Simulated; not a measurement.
# Timings for C7H10O: r²SCAN, CCSD(T) and more

C7H10O (SMILES C=C(O)C1CC1=CC) has 18 atoms, and is taken here as neutral and with spin multiplicity 1. A run at the CCSD(T)/def2-SVP level (162 basis functions) needed 30 s, on 2 threads of an Intel Xeon 6975P-C (Granite Rapids).

Neighbour distances: C–O 1.36 Å, C–C 1.33 to 1.55 Å, O–H 0.97 Å, C–H 1.09 to 1.10 Å. Single points, run with an electronic-structure code. Each run used 2 threads of an Intel Xeon 6975P-C (Granite Rapids).
- MP2 (def2-TZVPP, 388 functions; 8 frozen orbitals): 14 s; energy −347.18618 hartree, correlation energy −1.38429 hartree
- CCSD(T) (def2-SVP, 162 functions; 8 frozen orbitals): 30 s; energy −346.65876 hartree, correlation energy −1.24316 hartree

No ratio is drawn from the two times, since the runs differ in settings.

Another geometry was used too. Neighbour distances: C–O 1.36 Å, C–C 1.31 to 1.52 Å, O–H 0.96 Å, C–H 1.07 to 1.09 Å. Single point, computed with an electronic-structure code. Settings: def2-SVP (162 functions); no search from other starts. r²SCAN-D4 took 1.9 s on 2 threads of an Intel Xeon 6975P-C (Granite Rapids). Result: energy −347.43805 hartree, HOMO–LUMO gap 5.06 eV.

The CCSD(T)/def2-SVP run was launched with `dft run input.yaml --threads 2 --pin off --max-ram 5220MiB --events-out events.jsonl --progress --plain --runs-dir runs`.

Times are wall-clock times, each measured once on a host shared with other jobs, which makes it rough. The program was a development build of December 2026, and later builds may differ in speed. Unless noted, its times include a search for a lower state from other starts. The results hold for the settings shown, and need not be converged.
